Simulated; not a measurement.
# What PBE and CCSD(T) cost for C2H4CuN

C2H4CuN has 8 atoms, and is taken here as neutral and with spin multiplicity 1. A run at the CCSD(T)/def2-TZVPP level (213 basis functions) took 93 s, on 4 threads of an Arm Neoverse V1, building on an earlier run. Every run below took under five minutes.

Neighbour distances: Cu–C 1.86 Å, C–N 1.17 to 1.41 Å, Cu–H 1.53 Å, C–H 1.10 Å. Single points, run with an electronic-structure code.

| Method | Basis | Energy (hartree) | Correlation energy (hartree) | HOMO–LUMO gap (eV) | Dipole (D) | Wall time | Hardware | Notes |
| --- | --- | --- | --- | --- | --- | --- | --- | --- |
| PBE | 6-31G* (84 functions) | −1773.13301 | – | – | 6.75 | 1.6 s | 4 threads, Arm Neoverse V1 | also forces |
| revPBE-D4 | def2-TZVP (162 functions) | −1773.80131 | – | 3.13 | – | 3.8 s | 2 threads, Arm Neoverse N1 | no search from other starts; started from an earlier run |
| r²SCAN-D4 | def2-TZVP (162 functions) | −1773.82615 | – | 3.41 | – | 8.0 s | 2 threads, Arm Neoverse N1 | no search from other starts; started from an earlier run |
| HF | STO-3G (37 functions) | −1751.09248 | – | 6.55 | – | 3.7 s | 2 threads, Arm Neoverse N1 | no search from other starts |
| B3LYP-D4 | 6-31G (62 functions) | −1773.56228 | – | 4.50 | – | 0.85 s | 4 threads, Arm Neoverse V1 | no search from other starts |
| PBE0-D4 | def2-TZVP (162 functions) | −1773.50504 | – | 5.05 | – | 6.0 s | 2 threads, Arm Neoverse N1 | no search from other starts; started from an earlier run |
| r²SCAN0-D4 | def2-TZVP (162 functions) | −1773.74421 | – | 5.28 | – | 9.0 s | 2 threads, Arm Neoverse N1 | no search from other starts; started from an earlier run |
| B2PLYP | def2-TZVP (162 functions) | −1773.50007 | – | – | – | 8.5 s | 2 threads, Arm Neoverse N1 | 12 frozen orbitals; no search from other starts; started from an earlier run |
| MP2 | def2-TZVP (162 functions) | −1772.42509 | −0.98132 | – | – | 1.7 s | 4 threads, Arm Neoverse V1 | 12 frozen orbitals; no search from other starts; started from an earlier run |
| RPA@PBE | def2-TZVP (162 functions) | −1772.76035 | −1.40130 | – | – | 8.0 s | 2 threads, Arm Neoverse N1 | 12 frozen orbitals; no search from other starts; started from an earlier run |
| CCSD(T) | def2-TZVP (162 functions) | −1772.42055 | −0.97677 | – | – | 77 s | 2 threads, Arm Neoverse N1 | 12 frozen orbitals; no search from other starts; started from an earlier run |
| CCSD(T) | def2-TZVPP (213 functions) | −1772.50727 | −1.06126 | – | – | 93 s | 4 threads, Arm Neoverse V1 | 12 frozen orbitals; no search from other starts; started from an earlier run |

No ratio to PBE/6-31G* is drawn for the higher levels, since the runs differ in hardware or settings. MP2/def2-TZVP gives 100 % of the correlation energy of CCSD(T)/def2-TZVP.

The CCSD(T)/def2-TZVPP run was launched with `dft run in.yaml --threads 4 --pin off --events-out ev --progress --plain --max-ram 3916MiB`.

Times are wall-clock times, each measured once on a host shared with other jobs, which makes it rough. The times of the program are those of a development build of December 2026. Unless noted, its times include a search for a lower state from other starts. The results hold for the settings shown, and need not be converged.
